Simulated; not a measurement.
How long does CCSD(T) take for SeBr2?

SeBr2 has 3 atoms, and is taken here as neutral and with spin multiplicity 1. A run at the CCSD(T)/def2-TZVPP level (144 basis functions) finished in 37 s, on 4 threads of an Intel Xeon at 2.5 GHz, building on an earlier run.

Neighbour distances: Se–Br 2.33 Å. Single points, run with an electronic-structure code. Settings: no search from other starts; started from an earlier run. Each one ran with 4 threads of an Intel Xeon at 2.5 GHz.

Method      Basis                       Energy (hartree)  Correlation energy (hartree)  HOMO–LUMO gap (eV)  Dipole (D)  Wall time  Notes
PBE-D4      def2-TZVP (144 functions)   −7548.76550       –                             1.72                0.57        6.6 s      also forces
B97M-V      def2-TZVP (144 functions)   −7548.51795       –                             2.34                –           15 s
r²SCAN-D4   def2-TZVP (144 functions)   −7549.84496       –                             2.03                –           10 s
PBE0-D4     def2-TZVP (144 functions)   −7549.01082       –                             3.74                –           12 s
r²SCANh-D4  def2-TZVP (144 functions)   −7549.83873       –                             2.79                –           13 s
ωB97M-V     def2-TZVP (144 functions)   −7549.46312       –                             7.92                –           22 s
MP2         def2-TZVP (144 functions)   −7545.50110       −0.81242                      –                   –           10 s       27 frozen orbitals
RPA@PBE     def2-TZVP (144 functions)   −7545.83864       −1.20364                      –                   –           8.0 s      27 frozen orbitals
CCSD(T)     def2-TZVPP (144 functions)  −7545.54419       −0.85550                      –                   –           37 s       27 frozen orbitals

No ratio to PBE-D4/def2-TZVP is drawn for the higher levels, since the runs differ in settings.

The CCSD(T)/def2-TZVPP run was launched with:
    dft run in.yaml --threads 4 --pin off --events-out ev --progress --plain --max-ram 3916MiB

Each time is the wall time of a single run on a host shared with other jobs, which makes it rough. The times of the program are those of a development build of December 2026. The results hold for the settings shown, and need not be converged.
